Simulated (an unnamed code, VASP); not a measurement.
# What r²SCAN cost for W9Al

The system is a slab of composition W9Al. A relaxation of the atoms at the r²SCAN level (10 atoms, 12×8×1 k mesh) took 3.7 min in the unnamed code, on 4 threads of an Intel Xeon Platinum 8488C (Sapphire Rapids).

Starting cell: 10 atoms, edges of 3.169, 4.482 and 20.963 Å, angles of 90°. Relaxation of the atoms, computed with the unnamed code. Further output: fields on a grid. Settings: plane waves to 500 eV with PAW (an earlier set); a 12×8×1 k mesh; no spin polarisation. r²SCAN took 3.7 min on 4 threads of an Intel Xeon Platinum 8488C (Sapphire Rapids). Result: no gap.

Another structure of this composition: 10 atoms, edges of 3.184, 4.502 and 21.005 Å, angles of 90°. Single point with forces and stress, run with VASP 6.6.1. Settings: plane waves to 400 eV with PAW (Al, W_sv); a 12×8×1 k mesh; no spin polarisation; PBE. Result: no gap, largest force 0.031 eV/Å.

The r²SCAN run was launched with `dft run input.yaml --threads 4 --pin off --max-ram 10240MiB --backend cpu --events-out ev --progress --plain --runs-dir out`.

Each time is the wall time of a single run on a shared host, where other jobs can slow it. The unnamed code was a development build of December 2026, and later builds may differ in speed. Results belong to these settings; their convergence is not shown here.
